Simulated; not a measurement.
CH3AlF2Ga at 2 levels of theory: results, times and hardware

CH3AlF2Ga has 8 atoms, and is taken here with a charge of +1 and with spin multiplicity 1. A run at the r²SCAN-D4/def2-SVP level (107 basis functions) needed 2.0 s, on 2 threads of an Intel Xeon Platinum 8259CL (Cascade Lake). Every run below took under ten seconds.

Neighbour distances include: Al–F 1.76 to 1.82 Å, Al–C 1.97 Å, C–F 1.56 Å, Al–H 1.50 Å. No bond of normal length joins CH3AlF2 and Ga, which come within 2.28 Å. Single points, run with an electronic-structure code. Each run used 2 threads of an Intel Xeon Platinum 8259CL (Cascade Lake).

Method     Basis                     Energy (hartree)  HOMO–LUMO gap (eV)  Wall time  Notes
r²SCAN-D4  def2-SVP (107 functions)  −2406.04716       3.80                2.0 s      no search from other starts
HF         STO-3G (45 functions)     −2374.96902       –                   2.1 s

No cost ratio is given, since the runs differ in settings.

The r²SCAN-D4/def2-SVP run was launched with:
    dft run input.yaml --threads 2 --pin off --max-ram 4350MiB --events-out events.jsonl --progress --plain --runs-dir runs

Times are wall-clock times, each measured once on a shared host, where other jobs can slow it. The program was a development build of December 2026, and later builds may differ in speed. Unless noted, its times include a search for a lower state from other starts. Results belong to these settings; their convergence is not shown here.
